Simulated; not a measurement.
# CH3BeClSi: results and run times by method

CH3BeClSi (SMILES [SiH2]=[CH][Be][Cl]) has 7 atoms, and is taken here as neutral and with spin multiplicity 3, which need not be its ground state. A run at the PBE0/def2-TZVPD level (175 basis functions) took 22 s, on 1 thread of an AMD EPYC (Zen 3). Every run below took under a minute.

Neighbour distances include: Be–Cl 1.82 Å, Si–C 1.72 Å, Be–C 1.64 Å, Si–H 1.48 Å. Single point, computed with an electronic-structure code. Settings: def2-TZVPD (175 functions); unrestricted. PBE0 took 22 s on 1 thread of an AMD EPYC (Zen 3). Result: energy −803.96917 hartree.

Another geometry was used too. Neighbour distances include: Be–Cl 1.79 Å, Si–C 1.77 Å, Be–C 1.66 Å, Si–H 1.46 Å. Single point, computed with an electronic-structure code. Settings: def2-SVP (74 functions); unrestricted; no search from other starts. r²SCAN-D4 took 9.3 s on 1 thread of an AMD EPYC (Zen 3). Result: energy −803.92021 hartree.

The PBE0/def2-TZVPD run was launched with `dft run input.yaml --threads 1 --pin off --max-ram 2610MiB --events-out events.jsonl --progress --plain --runs-dir runs`.

Each time is the wall time of a single run on a shared host, where other jobs can slow it. The times of the program are those of a development build of December 2026. Unless noted, its times include a search for a lower state from other starts. The results hold for the settings shown, and need not be converged.
